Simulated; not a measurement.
# AlSiN at 9 levels of theory: results, times and hardware

AlSiN has 3 atoms, and is taken here as neutral and with spin multiplicity 3, which need not be its ground state. A run at the CCSDT(Q)/cc-pVTZ level (98 basis functions) took 32 s, on one NVIDIA H100 GPU and 2 threads of an AMD EPYC 7R13 (Zen 3). Every run below took under a minute.

Neighbour distances: Al–Si 2.46 Å, Si–N 1.58 Å. Single points, run with an electronic-structure code. Settings: cc-pVTZ (98 functions).

| Method | Energy (hartree) | Correlation energy (hartree) | Wall time | Hardware | Notes |
| --- | --- | --- | --- | --- | --- |
| PBE | −586.20785 | – | 3.1 s | 1 × NVIDIA H100 + 2 threads, AMD EPYC 7R13 (Zen 3) | unrestricted |
| r²SCAN | −586.45964 | – | 11 s | 1 × NVIDIA H100 + 2 threads, AMD EPYC 7R13 (Zen 3) | unrestricted |
| HF | −585.18980 | – | 16 s | 1 thread, AMD EPYC 7R13 (Zen 3) | unrestricted |
| B3LYP | −586.57436 | – | 4.8 s | 1 × NVIDIA H100 + 2 threads, AMD EPYC 7R13 (Zen 3) | unrestricted |
| PBE0 | −586.23381 | – | 4.0 s | 1 × NVIDIA H100 + 2 threads, AMD EPYC 7R13 (Zen 3) | unrestricted |
| ωB97M-V | −586.48119 | – | 7.0 s | 1 × NVIDIA H100 + 2 threads, AMD EPYC 7R13 (Zen 3) | unrestricted |
| B2PLYP | −586.25309 | – | 6.0 s | 1 × NVIDIA H100 + 2 threads, AMD EPYC 7R13 (Zen 3) | 11 frozen orbitals; unrestricted |
| RPA@PBE | −585.72844 | −0.62658 | 5.5 s | 1 × NVIDIA H100 + 2 threads, AMD EPYC 7R13 (Zen 3) | 11 frozen orbitals; unrestricted |
| CCSDT(Q) | −585.55834 | −0.41744 | 32 s | 1 × NVIDIA H100 + 2 threads, AMD EPYC 7R13 (Zen 3) | 11 frozen orbitals; restricted open-shell |

No ratio to PBE is drawn for the higher levels, because of different settings or searches for a lower state. ⟨S²⟩ of the unrestricted determinant reaches 2.39, against 2.00 for a pure spin state. The T1 diagnostic reaches 0.099, so coupled cluster is less dependable here than usual. A busy host probably lengthened several of these runs.

The CCSDT(Q) run was launched with `dft run in.yaml --threads 2 --pin off --events-out ev --progress --plain --max-ram 16896MiB --backend cuda --devices 0, --max-vram 18GiB`.

Each time is the wall time of a single run on a shared host, where other jobs can slow it. Other jobs may have used the GPU too. The times of the program are those of a development build of December 2026. Unless noted, its times include a search for a lower state from other starts. Results belong to these settings; their convergence is not shown here.
